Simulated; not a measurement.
# How long does CCSDT(Q) take for GaO2?

GaO2 has 3 atoms, and is taken here as neutral and with spin multiplicity 4, which need not be its ground state. A run at the CCSDT(Q)/cc-pVDZ level (55 basis functions) needed 87 s, on 1 thread of an Arm Neoverse V1. Every run below took under five minutes.

Neighbour distances: Ga–O 1.69 Å. Single points, run with an electronic-structure code.

| Method | Basis | Energy (hartree) | Correlation energy (hartree) | Wall time | Hardware | Notes |
| --- | --- | --- | --- | --- | --- | --- |
| PBE | cc-pVDZ (55 functions) | −2074.61307 | – | 9.0 s | 1 thread, Arm Neoverse V1 | unrestricted |
| revPBE | cc-pVDZ (55 functions) | −2074.87115 | – | 15 s | 1 thread, Arm Neoverse V1 | unrestricted |
| r²SCAN | cc-pVDZ (55 functions) | −2074.97238 | – | 46 s | 1 thread, Arm Neoverse V1 | unrestricted; also forces |
| HF | cc-pVDZ (55 functions) | −2072.78747 | – | 4.5 s | 1 thread, Arm Neoverse V1 | unrestricted |
| B3LYP | cc-pVDZ (55 functions) | −2075.10020 | – | 9.0 s | 1 thread, Arm Neoverse V1 | unrestricted |
| r²SCAN0 | cc-pVDZ (55 functions) | −2074.92370 | – | 15 s | 1 thread, Arm Neoverse V1 | unrestricted |
| ωB97M-V | cc-pVDZ (55 functions) | −2074.90789 | – | 28 s | 1 thread, Arm Neoverse V1 | unrestricted; also forces |
| B2PLYP | cc-pVDZ (55 functions) | −2074.51165 | – | 9.5 s | 1 thread, Arm Neoverse V1 | 16 frozen orbitals; unrestricted |
| MP2 | cc-pVDZ (55 functions) | −2073.11422 | −0.32675 | 9.5 s | 1 thread, Arm Neoverse V1 | 16 frozen orbitals; unrestricted |
| RPA@PBE | cc-pVDZ (55 functions) | −2073.31262 | −0.73294 | 17 s | 1 thread, Arm Neoverse V1 | 16 frozen orbitals; unrestricted |
| CCSD(T) | cc-pVDZ (55 functions) | −2073.14990 | −0.36242 | 29 s | 1 thread, Arm Neoverse V1 | 16 frozen orbitals; unrestricted; also forces |
| CCSD(T) | def2-TZVPP (110 functions) | −2073.35480 | −0.47937 | 17 s | 1 × NVIDIA H100 + 2 threads, AMD EPYC 7R13 (Zen 3) | 16 frozen orbitals; restricted open-shell |
| CCSDT(Q) | cc-pVDZ (55 functions) | −2073.15413 | −0.36664 | 87 s | 1 thread, Arm Neoverse V1 | 16 frozen orbitals; unrestricted |

No ratio to PBE/cc-pVDZ is drawn for the higher levels, because of different hardware or settings or searches for a lower state. CCSDT(Q)/cc-pVDZ lies 4.23 millihartree below CCSD(T)/cc-pVDZ.

The CCSDT(Q)/cc-pVDZ run was launched with `dft run in.yaml --threads 1 --pin off --events-out ev --progress --plain --max-ram 2393MiB`.

Each time is the wall time of a single run on a shared host, where other jobs can slow it. Other jobs may have used the GPU too. The times of the program are those of a development build of December 2026. Unless noted, its times include a search for a lower state from other starts. Results belong to these settings; their convergence is not shown here.
